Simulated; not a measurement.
# Timings for CuBSiHO: PBE0, CCSD(T) and more

CuBSiHO (SMILES [O-][B]1[SiH+][Cu-]1) has 5 atoms, and is taken here with a charge of −1 and with spin multiplicity 1. A run at the CCSD(T)/def2-SVPD level (109 basis functions) took 16 s, on 2 threads of an Intel Xeon Platinum 8375C (Ice Lake). Every run below took under a minute.

Neighbour distances include: Cu–Si 2.21 Å, Cu–B 2.28 Å, B–Si 2.03 Å, B–O 1.24 Å. Single points, run with an electronic-structure code. Hardware for each run: 2 threads of an Intel Xeon Platinum 8375C (Ice Lake).

| Method | Basis | Energy (hartree) | Correlation energy (hartree) | HOMO–LUMO gap (eV) | Wall time | Notes |
| --- | --- | --- | --- | --- | --- | --- |
| PBE0 | def2-TZVPD (177 functions) | −2030.34862 | – | 3.33 | 6.6 s | also forces |
| MP2 | def2-TZVPPD (209 functions) | −2029.42661 | −1.35260 | – | 6.3 s | 12 frozen orbitals |
| CCSD(T) | def2-SVPD (109 functions) | −2028.45363 | −0.81830 | – | 16 s | 12 frozen orbitals |

No ratio to PBE0/def2-TZVPD is drawn for MP2/def2-TZVPPD or CCSD(T)/def2-SVPD, since the runs differ in settings.

The CCSD(T)/def2-SVPD run was launched with `dft run input.yaml --threads 2 --pin off --max-ram 4350MiB --events-out events.jsonl --progress --plain --runs-dir runs`.

Times are wall-clock times, each measured once on a host shared with other jobs, which makes it rough. The program was a development build of December 2026, and later builds may differ in speed. Unless noted, its times include a search for a lower state from other starts. The results hold for the settings shown, and need not be converged.
